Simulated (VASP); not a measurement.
What PBE and r²SCAN cost for SiO2

The system is a periodic cell of composition SiO2. A run at the r²SCAN level (36 atoms, 4×4×4 k mesh) finished in 4.9 min in VASP, on one NVIDIA H100 GPU and 1 MPI rank on an AMD EPYC 7R13 (Zen 3). Every run below took under ten minutes.

Cell: 36 atoms, space group Ia-3d, edges of 8.774 Å, angles of 109.5°, 14.44 Å³ per atom. Single points with forces, stress and field gradients, run with VASP 6.6.1. Settings: plane waves to 520 eV with PAW (O, Si); a 4×4×4 k mesh; no spin polarisation. Each run used one NVIDIA H100 GPU and 1 MPI rank on an AMD EPYC 7R13 (Zen 3).

Method  Gap (eV)  Pressure (GPa)  Largest force (eV/Å)  Wall time
PBE     5.82      4.8             0.261                 2.0 min
r²SCAN  6.40      0.3             0.012                 4.9 min

No ratio is drawn from the two times, because of a GPU on a shared host. The gap is 0.58 eV wider with r²SCAN than with PBE. The time of r²SCAN includes a first step with PBE, which took 92 s.

Each step of the r²SCAN run was launched with:
    mpirun -np 1 vasp_std > vasp.out

Each time is the wall time of a single run on a host shared with other jobs, which makes it rough. Other jobs may have used the GPU too. Gaps are read on the k mesh, which can miss the band edges. The results hold for the settings shown, and need not be converged.
